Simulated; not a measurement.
# What HF and r²SCAN cost for C3H5BrFLi

C3H5BrFLi has 11 atoms, and is taken here as neutral and with spin multiplicity 1. A run at the r²SCAN-D4/def2-SVP level (122 basis functions) took 2.5 s, on 2 threads of an Arm Neoverse V1. Every run below took under ten seconds.

Neighbour distances include: Li–Br 2.21 Å, C–F 1.37 Å, C–C 1.32 to 1.49 Å, Li–C 2.37 to 2.39 Å. Single points, run with an electronic-structure code. Each one ran with 2 threads of an Arm Neoverse V1.

| Method | Basis | Energy (hartree) | Wall time | Notes |
| --- | --- | --- | --- | --- |
| r²SCAN-D4 | def2-SVP (122 functions) | −2798.28305 | 2.5 s | no search from other starts |
| HF | STO-3G (48 functions) | −2765.22397 | 0.44 s |  |

No cost ratio is given, since the runs differ in settings.

The r²SCAN-D4/def2-SVP run was launched with `dft run input.yaml --threads 2 --pin off --max-ram 4350MiB --events-out events.jsonl --progress --plain --runs-dir runs`.

Each time is the wall time of a single run on a shared host, where other jobs can slow it. The times of the program are those of a development build of December 2026. Unless noted, its times include a search for a lower state from other starts. Results belong to these settings; their convergence is not shown here.
